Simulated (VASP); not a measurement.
# How long does HSE06 take for RaBr2?

The system is a crystal of composition RaBr2. A run at the HSE06 level (3 atoms, 4×4×2 k mesh) took 10 min in VASP, with 1 MPI rank on an AMD EPYC (Zen 5).

Cell: 3 atoms, space group P-3m1, edges of 5.129, 5.129 and 7.805 Å, angles of 90°, 90° and 120°, 59.26 Å³ per atom. Single points with forces and stress, computed with VASP 6.6.1. Settings: no spin polarisation. Each run used 1 MPI rank on an AMD EPYC (Zen 5).

| Method | Basis | k mesh | Gap (eV) | Pressure (GPa) | Largest force (eV/Å) | Wall time |
| --- | --- | --- | --- | --- | --- | --- |
| PBE | PAW (Br, Ra_sv), 500 eV | 6×6×4 | 4.40 | 0.0 | 0.009 | 66 s |
| r²SCAN | PAW (Br, Ra_sv), 550 eV | 6×6×4 | 5.10 | −0.1 | 0.022 | 5.0 min |
| HSE06 | PAW (Br, Ra_sv), 400 eV | 4×4×2 | 5.52 | −0.3 | 0.053 | 10 min |

No ratio to PBE is drawn for r²SCAN or HSE06, since the runs differ in settings. The times of r²SCAN and HSE06 include a first step with PBE, which took 60 s and 20 s.

Each step of the HSE06 run was launched with `mpirun -np 1 vasp_std > vasp.out`.

Each time is the wall time of a single run on a shared host, where other jobs can slow it. Gaps are read on the k mesh, which can miss the band edges. Results belong to these settings; their convergence is not shown here.
